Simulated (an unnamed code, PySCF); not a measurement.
# The cost of calculations on C7H7OS

C7H7OS (SMILES C#CC[c+]1occ(C)s1) has 16 atoms, and is taken here with a charge of +1 and with spin multiplicity 1. An NMR calculation at the PBE0/pcSseg-1 level (195 basis functions) finished in PySCF.

Neighbour distances: C–S 1.70 to 1.75 Å, C–O 1.30 to 1.34 Å, C–C 1.20 to 1.48 Å, C–H 1.05 to 1.09 Å. Single points, run with the unnamed code. Each one ran with 4 threads of an Arm Neoverse V1.

| Method | Basis | Energy (hartree) | Wall time | Notes |
| --- | --- | --- | --- | --- |
| r²SCAN-D4 | def2-SVP (165 functions) | −743.41613 | 3.3 s | no search from other starts |
| HF | STO-3G (56 functions) | −732.67718 | 0.28 s |  |

No ratio is drawn from the two times, since the runs differ in settings.

Neighbour distances: C–S 1.70 to 1.75 Å, C–O 1.30 to 1.34 Å, C–C 1.20 to 1.48 Å, C–H 1.05 to 1.09 Å. NMR calculation with field gradients, a triplet excitation and fields on a grid, computed with PySCF 2.14.0 (with in-house routines). Settings: pcSseg-1 (195 functions); density fitting; PBE0. Result: mean C shielding 82.4 ppm, mean H shielding 27.45 ppm, HOMO–LUMO gap 4.78 eV.

The r²SCAN-D4/def2-SVP run was launched with `dft run input.yaml --threads 4 --pin off --max-ram 7830MiB --events-out events.jsonl --progress --plain --runs-dir runs`.

Each time is the wall time of a single run on a host shared with other jobs, which makes it rough. The unnamed code was a development build of December 2026, and later builds may differ in speed. Unless noted, its times include a search for a lower state from other starts. The results hold for the settings shown, and need not be converged.
